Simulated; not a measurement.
# C2H5F2NO: results and run times by method

C2H5F2NO (SMILES NCC(O)(F)F) has 11 atoms, and is taken here as neutral and with spin multiplicity 1. A run at the CCSD(T)/def2-TZVPP level (256 basis functions) finished in 5.2 min, on 4 threads of an Arm Neoverse V1. Every run below took under ten minutes.

Neighbour distances include: C–F 1.35 to 1.37 Å, C–O 1.35 Å, C–N 1.45 Å, C–C 1.52 Å. Single points, computed with an electronic-structure code. Hardware for each run: 4 threads of an Arm Neoverse V1.

| Method | Basis | Energy (hartree) | Correlation energy (hartree) | HOMO–LUMO gap (eV) | Dipole (D) | Wall time | Notes |
| --- | --- | --- | --- | --- | --- | --- | --- |
| LDA | def2-TZVPP (256 functions) | −406.11803 | – | 6.36 | – | 1.3 s |  |
| revPBE-D4 | def2-TZVPP (256 functions) | −408.96744 | – | 6.31 | – | 2.1 s |  |
| B97M-V | def2-TZVPP (256 functions) | −408.97437 | – | 7.02 | – | 9.5 s |  |
| r²SCAN-D4 | def2-TZVPP (256 functions) | −408.88835 | – | 7.43 | 4.37 | 5.5 s | also forces |
| CAM-B3LYP-D4 | def2-TZVPP (256 functions) | −408.95542 | – | 10.92 | – | 3.5 s |  |
| HSE06-D4 | def2-TZVPP (256 functions) | −408.64365 | – | 7.91 | – | 3.3 s |  |
| PBE0-D4 | def2-TZVPP (256 functions) | −408.66255 | – | 8.69 | – | 2.9 s |  |
| PBE-QIDH | def2-TZVPP (256 functions) | −408.60493 | – | – | – | 6.5 s | 6 frozen orbitals |
| MP2 | def2-QZVPP (492 functions) | −408.43653 | −1.38956 | – | – | 27 s | 6 frozen orbitals |
| RPA@PBE | def2-TZVPP (256 functions) | −408.93239 | −1.97408 | – | – | 6.5 s | 6 frozen orbitals |
| CCSD(T) | def2-TZVPP (256 functions) | −408.38158 | −1.35266 | – | – | 5.2 min | 6 frozen orbitals |

With matching settings and hardware, PBE-QIDH/def2-TZVPP took about 5.0 times as long as LDA/def2-TZVPP, RPA@PBE/def2-TZVPP about 5.0 times and CCSD(T)/def2-TZVPP about 240 times. No ratio to LDA/def2-TZVPP is drawn for r²SCAN-D4/def2-TZVPP or MP2/def2-QZVPP, since the runs differ in settings.

The CCSD(T)/def2-TZVPP run was launched with `dft run in.yaml --threads 4 --pin off --events-out ev --progress --plain --max-ram 10444MiB`.

Times are wall-clock times, each measured once on a shared host, where other jobs can slow it. The program was a development build of December 2026, and later builds may differ in speed. Unless noted, its times include a search for a lower state from other starts. The results hold for the settings shown, and need not be converged.
